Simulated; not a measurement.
# The cost of calculations on C5H7O2

C5H7O2 has 14 atoms, and is taken here as neutral and with spin multiplicity 2. A run at the HSE06-D4/cc-pVTZ-DK level (308 basis functions) finished in 22 s, on 4 threads of an Arm Neoverse V2. Every run below took under a minute.

Neighbour distances: C–O 1.24 to 1.25 Å, C–C 1.41 to 1.53 Å, C–H 1.09 Å. Single points, computed with an electronic-structure code. Settings: unrestricted. Each run used 4 threads of an Arm Neoverse V2.

| Method | Basis | Energy (hartree) | Dipole (D) | Wall time | Notes |
| --- | --- | --- | --- | --- | --- |
| wPBEh | cc-pVTZ (308 functions) | −344.89502 | – | 20 s |  |
| HSE06-D4 | cc-pVTZ-DK (308 functions) | −345.03304 | 2.29 | 22 s | also forces |

No cost ratio is given, since the runs differ in settings.

The HSE06-D4/cc-pVTZ-DK run was launched with `dft run in.yaml --threads 4 --pin off --events-out ev --progress --plain --max-ram 11315MiB`.

Each time is the wall time of a single run on a host shared with other jobs, which makes it rough. The times of the program are those of a development build of December 2026. Unless noted, its times include a search for a lower state from other starts. The results hold for the settings shown, and need not be converged.
